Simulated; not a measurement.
Timings for B7N7H20: PBE and PBE0

B7N7H20 has 34 atoms, and is taken here with a charge of −1 and with spin multiplicity 2. A run at the PBE0-D4/def2-TZVP level (554 basis functions) finished in 15 s, on one NVIDIA H100 GPU and 2 threads of an AMD EPYC 7R13 (Zen 3).

Neighbour distances: B–N 1.55 to 1.65 Å, N–H 1.03 Å, B–H 1.22 to 1.23 Å. Single points, run with an electronic-structure code. Settings: def2-TZVP (554 functions); unrestricted; no search from other starts; density fitting. Each run used one NVIDIA H100 GPU and 2 threads of an AMD EPYC 7R13 (Zen 3).

Method   Energy (hartree)  Wall time  Notes
PBE-D4   −569.17413        11 s       started from an earlier run
PBE0-D4  −569.25379        15 s

No cost ratio is given, since the runs differ in settings. The highest filled level lies above zero in at least one run, where the extra charge is then held only by the finite basis.

The PBE0-D4 run was launched with:
    dft run in.yaml --threads 2 --pin off --events-out ev --progress --plain --max-ram 32768MiB --backend cuda --devices 0, --max-vram 18GiB

Times are wall-clock times, each measured once on a host shared with other jobs, which makes it rough. Other jobs may have used the GPU too. The program was a development build of December 2026, and later builds may differ in speed. The results hold for the settings shown, and need not be converged.
